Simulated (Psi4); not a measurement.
# C3HP at 2 levels of theory: results, times and hardware

C3HP has 5 atoms, and is taken here with a charge of −1 and with spin multiplicity 2. A run at the B2PLYP/6-311+G** level (102 basis functions) needed 33 s in Psi4, on 1 thread of an AMD EPYC 9R14 (Zen 4).

Neighbour distances: C–P 1.56 Å, C–C 1.21 to 1.34 Å, C–H 1.05 Å. Single points, computed with Psi4 1.11. Settings: 6-311+G** (102 functions); unrestricted. Hardware for each run: 1 thread of an AMD EPYC 9R14 (Zen 4).
- ωB97M-V: 2.0 min; energy −456.14010 hartree
- B2PLYP (8 frozen orbitals; density fitting for correlation): 33 s; energy −455.95642 hartree

No ratio is drawn from the two times, since the runs differ in settings. The highest filled level lies above zero in at least one run, where the extra charge is then held only by the finite basis.

The B2PLYP run was launched with `psi4 -n 1 calc.dat calc.out`.

Times are wall-clock times, each measured once on a host shared with other jobs, which makes it rough. Results belong to these settings; their convergence is not shown here.
